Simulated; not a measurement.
# C5H11B9FeO3: results and run times by method

C5H11B9FeO3 has 29 atoms, and is taken here with a charge of −1 and with spin multiplicity 2. A run at the PBE0-D4/def2-TZVP level (638 basis functions) needed 17 s, on one NVIDIA H100 GPU and 2 threads of an AMD EPYC 7R13 (Zen 3). Every run below took under a minute.

Neighbour distances include: Fe–C 1.77 to 2.12 Å, Fe–B 2.15 to 2.19 Å, C–O 1.16 Å, C–C 1.62 Å. Single points, computed with an electronic-structure code. Settings: def2-TZVP (638 functions); unrestricted; no search from other starts; density fitting. Each one ran with one NVIDIA H100 GPU and 2 threads of an AMD EPYC 7R13 (Zen 3).
- PBE-D4 (started from an earlier run): 12 s; energy −1909.74131 hartree
- B97M-V (started from an earlier run): 25 s; energy −1910.51739 hartree
- r²SCAN-D4 (started from an earlier run): 20 s; energy −1910.38327 hartree
- HF (started from an earlier run): 8.6 s; energy −1905.02253 hartree
- PBE0-D4: 17 s; energy −1909.73511 hartree
- r²SCANh-D4 (started from an earlier run): 28 s; energy −1910.31131 hartree

No ratio to PBE-D4 is drawn for the higher levels, because of different settings or a start from an earlier run. The highest filled level lies above zero in at least one run, where the extra charge is then held only by the finite basis. ⟨S²⟩ of the unrestricted determinant reaches 1.50, against 0.75 for a pure spin state.

The PBE0-D4 run was launched with `dft run in.yaml --threads 2 --pin off --events-out ev --progress --plain --max-ram 22528MiB --backend cuda --devices 0, --max-vram 18GiB`.

Times are wall-clock times, each measured once on a host shared with other jobs, which makes it rough. Other jobs may have used the GPU too. The times of the program are those of a development build of December 2026. Results belong to these settings; their convergence is not shown here.
